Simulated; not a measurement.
# CHFSn: results and run times by method

CHFSn (SMILES [CH]#[Sn][F]) has 4 atoms, and is taken here as neutral and with spin multiplicity 3, which need not be its ground state. A run at the CCSD(T)/def2-TZVPP level (126 basis functions) took 2.4 min, on 1 thread of an AMD EPYC 7R43 (Zen 3).

Neighbour distances: Sn–F 1.97 Å, Sn–C 2.15 Å, C–H 1.10 Å. Single points, run with an electronic-structure code. Settings: unrestricted; core potential. Hardware for each run: 1 thread of an AMD EPYC 7R43 (Zen 3).
- PBE0 (def2-TZVPD, 142 functions; also forces): 8.4 s; energy −352.67837 hartree, dipole 3.21 D
- CCSD(T) (def2-TZVPP, 126 functions; 6 frozen orbitals): 2.4 min; energy −351.93335 hartree, correlation energy −0.69023 hartree

No cost ratio is given, since the runs differ in settings.

The CCSD(T)/def2-TZVPP run was launched with `dft run input.yaml --threads 1 --pin off --max-ram 2610MiB --events-out events.jsonl --progress --plain --runs-dir runs`.

Each time is the wall time of a single run on a host shared with other jobs, which makes it rough. The program was a development build of December 2026, and later builds may differ in speed. Unless noted, its times include a search for a lower state from other starts. The results hold for the settings shown, and need not be converged.
